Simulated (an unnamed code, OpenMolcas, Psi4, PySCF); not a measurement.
# The cost of calculations on C2H3BrO

C2H3BrO has 7 atoms, and is taken here with a charge of +1 and with spin multiplicity 2. A run at the CCSD(T)/6-31G* level (80 basis functions) finished in 73 s in Psi4, on 1 thread of an AMD EPYC 9R45 (Zen 5).

Neighbour distances: C–Br 1.98 Å, C–O 1.18 Å, C–C 1.49 Å, C–H 1.09 Å. Single points, run with Psi4 1.11. Settings: 6-31G* (80 functions); unrestricted.

| Method | Energy (hartree) | Correlation energy (hartree) | Wall time | Hardware | Notes |
| --- | --- | --- | --- | --- | --- |
| PBE | −2726.15374 | – | 18 s | 1 thread, AMD EPYC 9R45 (Zen 5) | also forces |
| r²SCAN | −2726.60377 | – | 40 s | 1 thread, AMD EPYC 9R45 (Zen 5) | also forces |
| HF | −2724.09538 | – | 12 s | 1 thread, AMD EPYC 7R43 (Zen 3) | also forces |
| B3LYP | −2726.73452 | – | 28 s | 1 thread, Intel Xeon Platinum 8488C (Sapphire Rapids) | also forces |
| HSE06 | −2726.23009 | – | 60 s | 1 thread, Intel Xeon Platinum 8488C (Sapphire Rapids) | also forces |
| PBE0 | −2726.23488 | – | 20 s | 1 thread, AMD EPYC 9R45 (Zen 5) | also forces |
| DSD-PBEP86 | −2725.51604 | – | 37 s | 1 thread, AMD EPYC 7R43 (Zen 3) | 12 frozen orbitals; density fitting for correlation |
| MP2 | −2724.72730 | −0.63192 | 9.0 s | 1 thread, AMD EPYC 7R43 (Zen 3) | 12 frozen orbitals |
| MP3 | −2724.74480 | −0.64942 | 18 s | 1 thread, AMD EPYC 7R43 (Zen 3) | 12 frozen orbitals |
| CCSD | −2724.76562 | −0.67024 | 94 s | 1 thread, AMD EPYC 7R43 (Zen 3) | 12 frozen orbitals |
| CCSD(T) | −2724.78639 | −0.69101 | 73 s | 1 thread, AMD EPYC 9R45 (Zen 5) | 12 frozen orbitals |

With matching settings and hardware, MP3 took about 2.0 times as long as MP2, and CCSD about 10 times. No ratio to MP2 is drawn for CCSD(T), since the runs differ in hardware. MP2 gives 91 % of the correlation energy of CCSD(T). The T1 diagnostic reaches 0.048, so coupled cluster is less dependable here than usual.

The geometry is the same as above. Single points, computed with the unnamed code. Settings: unrestricted. Hardware for each run: 1 thread of an Arm Neoverse V1.

| Method | Basis | Energy (hartree) | Correlation energy (hartree) | Notes |
| --- | --- | --- | --- | --- |
| B3LYP | 6-31G* (86 functions) | −2726.74593 | – |  |
| RPA@PBE | def2-TZVPP (183 functions) | −2725.68181 | −1.28940 | 12 frozen orbitals |

The geometry is the same as above. Single points, run with PySCF 2.14.0. Settings: 6-31G* (80 functions); unrestricted. Each one ran with 1 thread of an Arm Neoverse V2.

| Method | Energy (hartree) | Correlation energy (hartree) | Notes |
| --- | --- | --- | --- |
| PBE | −2726.15374 | – |  |
| r²SCAN | −2726.60359 | – |  |
| B3LYP | −2726.73452 | – |  |
| B2PLYP | −2726.14501 | – | 12 frozen orbitals |
| CCSD(T) | −2724.78639 | −0.69101 | 12 frozen orbitals |

The geometry is the same as above. Single points, run with OpenMolcas 26.06. Settings: 6-31G* (80 functions). Each one ran with 1 thread of an Arm Neoverse V2.

| Method | Energy (hartree) | Notes |
| --- | --- | --- |
| PBE | −2726.15374 | unrestricted |
| r²SCAN | −2726.60366 | unrestricted |
| HF | −2724.09538 | unrestricted |
| PBE0 | −2726.23488 | unrestricted |
| CCSD(T) | −2724.78642 | 12 frozen orbitals; restricted open-shell |

The CCSD(T)/6-31G* (Psi4) run was launched with `python calc.py`.

Times are wall-clock times, each measured once on a shared host, where other jobs can slow it. Results belong to these settings; their convergence is not shown here.
